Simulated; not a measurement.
# The cost of calculations on SiH3F

The system is a crystal of composition SiH3F. A run at the r²SCAN level (20 atoms, 7×4×4 k mesh) needed 94 s, on 1 thread of an Intel Xeon Platinum 8488C (Sapphire Rapids). Every run below took under five minutes.

Cell: 20 atoms, space group P2_1/c, edges of 4.866, 7.994 and 8.650 Å, angles of 90°, 115.1° and 90°, 15.24 Å³ per atom. Single points with forces, stress, populations and field gradients, computed with an electronic-structure code. Settings: a 7×4×4 k mesh; no spin polarisation. Hardware for each run: 1 thread of an Intel Xeon Platinum 8488C (Sapphire Rapids).

| Method | Basis | Gap (eV) | Pressure (GPa) | Largest force (eV/Å) | Wall time | Notes |
| --- | --- | --- | --- | --- | --- | --- |
| PBE | PAW, 420 eV | 5.97 | 0.1 | 0.207 | 47 s |  |
| r²SCAN | PAW, 500 eV | 6.61 | −1.6 | 0.658 | 94 s | also fields on a grid |

No ratio is drawn from the two times, since the runs differ in settings.

The r²SCAN run was launched with `dft run input.yaml --threads 1 --pin off --max-ram 2560MiB --backend cpu --events-out ev --progress --plain --runs-dir out`.

Each time is the wall time of a single run on a host shared with other jobs, which makes it rough. The program was a development build of December 2026, and later builds may differ in speed. Gaps are read on the k mesh, which can miss the band edges. The results hold for the settings shown, and need not be converged.
